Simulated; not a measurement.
# Timings for C2H7NOZn: LDA, CCSD(T) and more

C2H7NOZn (SMILES C[N](C)[Zn][OH]) has 12 atoms, and is taken here as neutral and with spin multiplicity 1. A run at the CCSD(T)/def2-TZVPP level (286 basis functions) needed 7.4 min, on 4 threads of an Arm Neoverse V1. Every run below took under ten minutes.

Neighbour distances include: Zn–O 1.77 Å, Zn–N 1.80 Å, C–N 1.44 Å, O–H 0.96 Å. Single points, run with an electronic-structure code. Each run used 4 threads of an Arm Neoverse V1.

| Method | Basis | Energy (hartree) | Correlation energy (hartree) | HOMO–LUMO gap (eV) | Dipole (D) | Wall time | Notes |
| --- | --- | --- | --- | --- | --- | --- | --- |
| LDA | def2-TZVPP (286 functions) | −1985.25858 | – | 3.08 | – | 1.6 s |  |
| BLYP-D4 | def2-TZVPP (286 functions) | −1989.91905 | – | 3.06 | – | 2.6 s |  |
| B97M-V | def2-TZVPP (286 functions) | −1989.50057 | – | 3.46 | – | 13 s |  |
| r²SCAN-D4 | def2-TZVPP (286 functions) | −1989.76131 | – | 3.66 | 1.61 | 7.0 s | also forces |
| HSE06-D4 | def2-TZVPP (286 functions) | −1989.39074 | – | 4.46 | – | 4.6 s |  |
| LC-ωPBE | def2-TZVPP (286 functions) | −1989.53970 | – | 10.02 | – | 3.6 s |  |
| PBE0-D4 | def2-TZVPP (286 functions) | −1989.40399 | – | 5.23 | – | 4.4 s |  |
| PBE-QIDH | def2-TZVPP (286 functions) | −1989.12502 | – | – | – | 8.5 s | 13 frozen orbitals |
| MP2 | def2-QZVPP (538 functions) | −1988.47979 | −1.41903 | – | – | 34 s | 13 frozen orbitals |
| RPA@PBE | def2-TZVPP (286 functions) | −1988.86881 | −1.94571 | – | – | 9.0 s | 13 frozen orbitals |
| CCSD(T) | def2-TZVPP (286 functions) | −1988.36017 | −1.35273 | – | – | 7.4 min | 13 frozen orbitals |

With matching settings and hardware, PBE-QIDH/def2-TZVPP took about 5.2 times as long as LDA/def2-TZVPP, RPA@PBE/def2-TZVPP about 5.5 times and CCSD(T)/def2-TZVPP about 270 times. No ratio to LDA/def2-TZVPP is drawn for r²SCAN-D4/def2-TZVPP or MP2/def2-QZVPP, since the runs differ in settings.

The CCSD(T)/def2-TZVPP run was launched with `dft run in.yaml --threads 4 --pin off --events-out ev --progress --plain --max-ram 11315MiB`.

Each time is the wall time of a single run on a host shared with other jobs, which makes it rough. The times of the program are those of a development build of December 2026. Unless noted, its times include a search for a lower state from other starts. The results hold for the settings shown, and need not be converged.
